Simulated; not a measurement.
# What PBE and HSE06 cost for Cd16PS15

The system is a supercell of composition Cd16PS15. A run at the HSE06 level (32 atoms, 1×1×1 shifted k mesh) needed 47 s, on one NVIDIA H100 GPU and 2 threads of an AMD EPYC 7R13 (Zen 3), building on an earlier run. Every run below took under a minute.

Cell: 32 atoms, edges of 8.328, 8.328 and 13.535 Å, angles of 90°, 90° and 120°, 25.40 Å³ per atom. Single points with forces, computed with an electronic-structure code. Settings: a 1×1×1 shifted k mesh; spin-polarised; total moment held. Each run used one NVIDIA H100 GPU and 2 threads of an AMD EPYC 7R13 (Zen 3).
- LDA (plane waves to 420 eV with PAW (an earlier set)): 2.3 s; gap 0.20 eV, largest force 0.051 eV/Å, net moment 1.00 μB
- PBE (plane waves to 550 eV with PAW (an earlier set)): 2.8 s; gap 0.30 eV, largest force 0.019 eV/Å, net moment 1.00 μB
- r²SCAN (plane waves to 500 eV with PAW (an earlier set)): 2.5 s; gap 0.57 eV, largest force 0.134 eV/Å, net moment 1.00 μB
- HSE06 (plane waves to 420 eV with PAW (an earlier set); started from an earlier run; also populations, field gradients and analysis of states): 47 s; largest force 0.278 eV/Å

No ratio to PBE is drawn for r²SCAN or HSE06, since the runs differ in settings. At one k point in this cell, the results of HSE06 may be off.

Times are wall-clock times, each measured once on a host shared with other jobs, which makes it rough. Other jobs may have used the GPU too. The program was a development build of December 2026, and later builds may differ in speed. With spin, its times can include a search for a lower state. Gaps lie between the cell's highest filled and lowest empty level on the k mesh. The 1×1×1 mesh is coarse, and a denser one would cost more. The results hold for the settings shown, and need not be converged.
